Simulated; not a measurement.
Zr31SiO64: results and run times by method

The system is a supercell of composition Zr31SiO64 with a charge of +1 per cell. A run at the HSE06 level (96 atoms, 1×1×1 k mesh) finished in 7.1 min, on 8 threads of an Arm Neoverse V2, building on an earlier run. Every run below took under ten minutes.

Cell: 96 atoms, edges of 10.241, 10.241 and 10.568 Å, angles of 90°, 11.55 Å³ per atom. Single points with forces, run with an electronic-structure code. Settings: spin-polarised; total moment held. Each run used 8 threads of an Arm Neoverse V2.

Method  Basis                         k mesh         Gap (eV)  Largest force (eV/Å)  Net moment (μB)  Wall time  Notes
PBE     PAW (an earlier set), 420 eV  2×2×2 shifted  0.30      0.077                 1.00             3.7 min    started from an earlier run; also populations, field gradients and analysis of states
r²SCAN  PAW (an earlier set), 500 eV  1×1×1          0.52      0.342                 1.00             46 s
HSE06   PAW (an earlier set), 420 eV  1×1×1          1.35      0.460                 1.00             7.1 min    started from an earlier run; also populations, field gradients and analysis of states

No ratio to PBE is drawn for r²SCAN or HSE06, since the runs differ in settings. At one k point in this cell, the results of HSE06 may be off.

The HSE06 run was launched with:
    dft run input.yaml --threads 8 --pin off --max-ram 19783MiB --backend cpu --events-out ev --progress --plain --runs-dir out

Each time is the wall time of a single run on a shared host, where other jobs can slow it. The program was a development build of December 2026, and later builds may differ in speed. With spin, its times can include a search for a lower state. Gaps lie between the cell's highest filled and lowest empty level on the k mesh. Results belong to these settings; their convergence is not shown here.
